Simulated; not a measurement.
What HF and r²SCAN cost for CH3AlMgN

CH3AlMgN has 7 atoms, and is taken here as neutral and with spin multiplicity 2. A run at the r²SCAN-D4/def2-SVP level (79 basis functions) took 14 s, on 1 thread of an Arm Neoverse N1. Every run below took under a minute.

Neighbour distances include: Mg–Al 3.14 Å, Al–C 2.04 Å, Mg–N 1.98 Å, C–N 1.19 Å. Single points, run with an electronic-structure code. Settings: unrestricted. Each run used 1 thread of an Arm Neoverse N1.

Method     Basis                    Energy (hartree)  Wall time  Notes
r²SCAN-D4  def2-SVP (79 functions)  −536.75569        14 s       no search from other starts
HF         STO-3G (31 functions)    −528.91717        0.66 s

No cost ratio is given, since the runs differ in settings.

The r²SCAN-D4/def2-SVP run was launched with:
    dft run input.yaml --threads 1 --pin off --max-ram 2610MiB --events-out events.jsonl --progress --plain --runs-dir runs

Times are wall-clock times, each measured once on a shared host, where other jobs can slow it. The times of the program are those of a development build of December 2026. Unless noted, its times include a search for a lower state from other starts. The results hold for the settings shown, and need not be converged.
